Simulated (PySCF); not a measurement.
# How long does PBE0 take for C3H14O7Si4?

C3H14O7Si4 (SMILES CO[Si](OC)(OC)[Si]1(O)O[SiH2]O[SiH2]O1) has 28 atoms, and is taken here as neutral and with spin multiplicity 1. An NMR calculation at the PBE0/pcSseg-1 level (336 basis functions) needed 1.9 min in PySCF, on 1 thread of an Intel Xeon 6975P-C (Granite Rapids).

Neighbour distances include: Si–Si 2.24 Å, Si–O 1.62 to 1.64 Å, C–O 1.40 to 1.41 Å, Si–H 1.45 to 1.46 Å. NMR calculations, run with PySCF 2.14.0 (with in-house routines). Settings: density fitting. Each run used 1 thread of an Intel Xeon 6975P-C (Granite Rapids).

| Method | Basis | Mean C shielding (ppm) | Mean H shielding (ppm) | HOMO–LUMO gap (eV) | Wall time | Notes |
| --- | --- | --- | --- | --- | --- | --- |
| KT3 | pcSseg-0 (170 functions) | 136.4 | 28.79 | 5.83 | 49 s | also field gradients |
| BHandHLYP | 6-31G (170 functions) | 153.8 | 28.75 | 10.44 | 44 s | continuum solvent, dimethylsulfoxide |
| PBE0 | pcSseg-1 (336 functions) | 134.6 | 27.53 | 8.10 | 1.9 min | also field gradients |

No ratio to KT3/pcSseg-0 is drawn for BHandHLYP/6-31G or PBE0/pcSseg-1, since the runs differ in settings.

Times are wall-clock times, each measured once on a shared host, where other jobs can slow it. Results belong to these settings; their convergence is not shown here.
